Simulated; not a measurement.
The cost of calculations on KAsH3

KAsH3 (SMILES [AsH3].[K+]) has 5 atoms, and is taken here with a charge of +1 and with spin multiplicity 1. A run at the CCSD(T)/def2-TZVPPD level (141 basis functions) took 29 s, on 2 threads of an Arm Neoverse N1. Every run below took under a minute.

Neighbour distances: As–H 1.51 Å. No bond of normal length joins K and AsH3, which come within 4.29 Å. Single points, run with an electronic-structure code. Settings: def2-TZVPPD (141 functions). Each one ran with 2 threads of an Arm Neoverse N1.

Method     Energy (hartree)  Correlation energy (hartree)  HOMO–LUMO gap (eV)  Wall time  Notes
PBE-D4     −2836.85932       –                             –                   2.6 s
r²SCAN-D4  −2837.37592       –                             –                   6.0 s
B3LYP-D4   −2837.48772       –                             –                   4.3 s
PBE0-D4    −2836.97818       –                             5.93                3.6 s
ωB97M-V    −2837.25664       –                             –                   15 s
CCSD(T)    −2835.42884       −0.47929                      –                   29 s       14 frozen orbitals

With matching settings and hardware, r²SCAN-D4 took about 2.3 times as long as PBE-D4, ωB97M-V about 5.6 times and CCSD(T) about 11 times.

The CCSD(T) run was launched with:
    dft run in.yaml --threads 2 --pin off --events-out ev --progress --plain --max-ram 5222MiB

Times are wall-clock times, each measured once on a shared host, where other jobs can slow it. The program was a development build of December 2026, and later builds may differ in speed. Unless noted, its times include a search for a lower state from other starts. The results hold for the settings shown, and need not be converged.
